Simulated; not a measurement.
# How long does CCSD(T) take for CH3N2?

CH3N2 has 6 atoms, and is taken here as neutral and with spin multiplicity 2. A run at the CCSD(T)/def2-TZVPP level (135 basis functions) finished in 57 s, on 2 threads of an Arm Neoverse N1. Every run below took under a minute.

Neighbour distances: C–N 1.15 Å, N–H 1.02 Å, C–H 1.08 Å. No bond of normal length joins CHN and NH2, which come within 2.10 Å. Single points, run with an electronic-structure code. Settings: unrestricted. Hardware for each run: 2 threads of an Arm Neoverse N1.

| Method | Basis | Energy (hartree) | Correlation energy (hartree) | Wall time | Notes |
| --- | --- | --- | --- | --- | --- |
| BLYP-D4 | def2-TZVPP (135 functions) | −149.33999 | – | 1.9 s |  |
| PBE-D4 | def2-TZVPP (135 functions) | −149.18888 | – | 1.9 s |  |
| B97M-V | def2-TZVPP (135 functions) | −149.35156 | – | 9.0 s |  |
| r²SCAN-D4 | def2-TZVPP (135 functions) | −149.28605 | – | 4.9 s |  |
| HF | STO-3G (18 functions) | −146.52079 | – | 0.15 s |  |
| B3LYP-D4 | def2-TZVPP (135 functions) | −149.38231 | – | 2.7 s |  |
| PBE0-D4 | def2-TZVPP (135 functions) | −149.19315 | – | 2.8 s |  |
| ωB97M-V | def2-TZVPP (135 functions) | −149.31615 | – | 8.0 s |  |
| B2PLYP | def2-TZVPP (135 functions) | −149.25938 | – | 4.1 s | 3 frozen orbitals |
| MP2 | def2-QZVPP (261 functions) | −149.07997 | −0.56496 | 14 s | 3 frozen orbitals |
| RPA@PBE | def2-TZVPP (135 functions) | −149.34081 | −0.85802 | 4.5 s | 3 frozen orbitals |
| CCSD(T) | def2-TZVPP (135 functions) | −149.08214 | −0.57350 | 57 s | 3 frozen orbitals |

No ratio to PBE-D4/def2-TZVPP is drawn for the higher levels, because of different settings or searches for a lower state.

The CCSD(T)/def2-TZVPP run was launched with `dft run in.yaml --threads 2 --pin off --events-out ev --progress --plain --max-ram 4352MiB`.

Each time is the wall time of a single run on a host shared with other jobs, which makes it rough. The program was a development build of December 2026, and later builds may differ in speed. Unless noted, its times include a search for a lower state from other starts. The results hold for the settings shown, and need not be converged.
